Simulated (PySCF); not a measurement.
# C6HClF4: results and run times by method

C6HClF4 (SMILES FC(Cl)C#CC#CC(F)(F)F) has 12 atoms, and is taken here as neutral and with spin multiplicity 1. A TDDFT calculation at the PBE0/def2-SVPD level (247 basis functions) took 43 s in PySCF, on 1 thread of an AMD EPYC 7B13 (Zen 3). Every run below took under a minute.

Neighbour distances: C–Cl 1.81 Å, C–F 1.34 to 1.36 Å, C–C 1.21 to 1.45 Å, C–H 1.10 Å. TDDFT calculations with polarisability, computed with PySCF 2.14.0 (with in-house routines). Settings: density fitting.

| Method | Basis | Lowest singlet excitation (eV) | HOMO–LUMO gap (eV) | Wall time | Hardware | Notes |
| --- | --- | --- | --- | --- | --- | --- |
| KT3 | 6-311G** (212 functions) | 4.30 | 4.20 | 20 s | 1 thread, Arm Neoverse V2 | 3 singlets and 2 triplets; continuum solvent, chloroform |
| PBE0 | def2-SVPD (247 functions) | 4.40 | 6.13 | 43 s | 1 thread, AMD EPYC 7B13 (Zen 3) | 6 singlets and 2 triplets; also fields on a grid |

No ratio is drawn from the two times, since the runs differ in hardware and settings.

Times are wall-clock times, each measured once on a shared host, where other jobs can slow it. Results belong to these settings; their convergence is not shown here.
